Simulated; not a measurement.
# The cost of calculations on SiNH5Cl

SiNH5Cl has 8 atoms, and is taken here as neutral and with spin multiplicity 2. A geometry optimisation at the PBE0-D4/6-31G* level (63 basis functions) finished in 38 s, on 1 thread of an Arm Neoverse V2. Every run below took under a minute.

Neighbour distances at the start: Si–Cl 2.07 Å, Si–H 1.49 Å, N–H 1.02 to 1.04 Å. No bond of normal length joins SiH2Cl and NH3, which come within 2.66 Å. Geometry optimisation, run with an electronic-structure code. Settings: 6-31G* (63 functions); unrestricted. PBE0-D4 took 38 s on 1 thread of an Arm Neoverse V2. Result: energy −807.05395 hartree, dipole 1.66 D.

Neighbour distances at the start: Si–Cl 2.10 Å, Si–H 1.51 Å, N–H 1.03 to 1.05 Å. No bond of normal length joins SiH2Cl and NH3, which come within 2.66 Å. Geometry optimisation, computed with an electronic-structure code. Settings: 6-31G* (63 functions); unrestricted. revPBE-D4 took 25 s on 2 threads of an Arm Neoverse V1. Result: energy −807.24700 hartree, dipole 1.39 D.

The PBE0-D4 run was launched with `dft run input.yaml --threads 1 --pin off --max-ram 2048MiB --backend cpu --events-out ev --progress --plain --runs-dir out`.

Times are wall-clock times, each measured once on a shared host, where other jobs can slow it. The times of the program are those of a development build of December 2026. Unless noted, its times include a search for a lower state from other starts. Results belong to these settings; their convergence is not shown here.
